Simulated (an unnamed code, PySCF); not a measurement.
# What r²SCAN and CCSD(T) cost for C6H4ClFO

C6H4ClFO (SMILES Oc1ccc(F)cc1Cl) has 13 atoms, and is taken here as neutral and with spin multiplicity 1. A run at the CCSD(T)/def2-SVP level (150 basis functions) finished in 42 s in the unnamed code, on 4 threads of an AMD EPYC 7R43 (Zen 3).

Neighbour distances include: C–Cl 1.75 Å, C–F 1.35 Å, C–O 1.35 Å, C–C 1.40 to 1.42 Å. Single points, run with the unnamed code. Each run used 4 threads of an AMD EPYC 7R43 (Zen 3).
- MP2 (def2-TZVPP, 346 functions; 13 frozen orbitals): 13 s; energy −865.10388 hartree, correlation energy −1.61059 hartree
- CCSD(T) (def2-SVP, 150 functions; 13 frozen orbitals): 42 s; energy −864.23148 hartree, correlation energy −1.36537 hartree

No ratio is drawn from the two times, since the runs differ in settings.

Another geometry was used too. Neighbour distances include: C–Cl 1.72 Å, C–F 1.33 Å, C–O 1.34 Å, C–C 1.39 to 1.41 Å. NMR calculation, run with PySCF 2.14.0 (with in-house routines). Settings: pcSseg-1 (180 functions); density fitting; continuum solvent, chloroform; WP04. Result: mean C shielding 35.9 ppm, mean H shielding 25.13 ppm, HOMO–LUMO gap 5.00 eV.

Another geometry was used too. Neighbour distances include: C–Cl 1.74 Å, C–F 1.35 Å, C–O 1.35 Å, C–C 1.38 to 1.40 Å. Single point, computed with the unnamed code. Settings: def2-SVP (150 functions); no search from other starts. r²SCAN-D4 took 2.7 s on 4 threads of an AMD EPYC 7R43 (Zen 3). Result: energy −865.62725 hartree.

The CCSD(T)/def2-SVP run was launched with `dft run input.yaml --threads 4 --pin off --max-ram 7830MiB --events-out events.jsonl --progress --plain --runs-dir runs`.

Each time is the wall time of a single run on a shared host, where other jobs can slow it. The unnamed code was a development build of December 2026, and later builds may differ in speed. Unless noted, its times include a search for a lower state from other starts. Results belong to these settings; their convergence is not shown here.
